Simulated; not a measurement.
# Timings for C10H24O3Si: PBE, CCSD(T) and more

C10H24O3Si has 38 atoms, and is taken here as neutral and with spin multiplicity 1. A run at the CCSD(T)/def2-SVP level (320 basis functions) took 49 s, on one NVIDIA H100 GPU and 2 threads of an AMD EPYC 7R13 (Zen 3), building on an earlier run.

Neighbour distances include: Si–O 1.67 Å, Si–C 1.87 Å, C–O 1.43 to 1.44 Å, C–C 1.52 to 1.53 Å. Single points, computed with an electronic-structure code. Settings: no search from other starts. Each run used one NVIDIA H100 GPU and 2 threads of an AMD EPYC 7R13 (Zen 3).

| Method | Basis | Energy (hartree) | Correlation energy (hartree) | HOMO–LUMO gap (eV) | Dipole (D) | Wall time | Notes |
| --- | --- | --- | --- | --- | --- | --- | --- |
| BLYP-D4 | def2-TZVP (584 functions) | −910.88476 | – | 6.24 | – | 7.0 s | density fitting; started from an earlier run |
| PBE-D4 | def2-TZVP (584 functions) | −910.17409 | – | 6.29 | 1.42 | 7.5 s | density fitting; started from an earlier run; also forces |
| B97M-V | def2-TZVP (584 functions) | −910.96719 | – | 6.82 | – | 10 s | density fitting; started from an earlier run |
| r²SCAN-D4 | def2-TZVP (584 functions) | −910.72516 | – | 7.21 | 1.43 | 9.5 s | density fitting; started from an earlier run; also forces |
| HF | STO-3G (98 functions) | −895.31987 | – | 19.66 | – | 3.0 s |  |
| LC-ωPBE | def2-TZVP (584 functions) | −910.63533 | – | 13.35 | – | 9.5 s | density fitting; started from an earlier run |
| PBE0-D4 | def2-TZVP (584 functions) | −910.27132 | – | 8.55 | – | 6.0 s | density fitting; started from an earlier run |
| MP2 | def2-TZVP (584 functions) | −909.10794 | −2.51662 | – | – | 14 s | 18 frozen orbitals; started from an earlier run |
| RPA@PBE | def2-TZVP (584 functions) | −910.55225 | −4.11358 | – | – | 11 s | 18 frozen orbitals; started from an earlier run |
| CCSD(T) | def2-SVP (320 functions) | −908.09107 | −2.30510 | – | – | 49 s | 18 frozen orbitals; started from an earlier run |

No ratio to PBE-D4/def2-TZVP is drawn for the higher levels, because of different settings or a start from an earlier run.

The CCSD(T)/def2-SVP run was launched with `dft run in.yaml --threads 2 --pin off --events-out ev --progress --plain --max-ram 32768MiB --backend cuda --devices 0, --max-vram 18GiB`.

Each time is the wall time of a single run on a shared host, where other jobs can slow it. Other jobs may have used the GPU too. The times of the program are those of a development build of December 2026. Results belong to these settings; their convergence is not shown here.
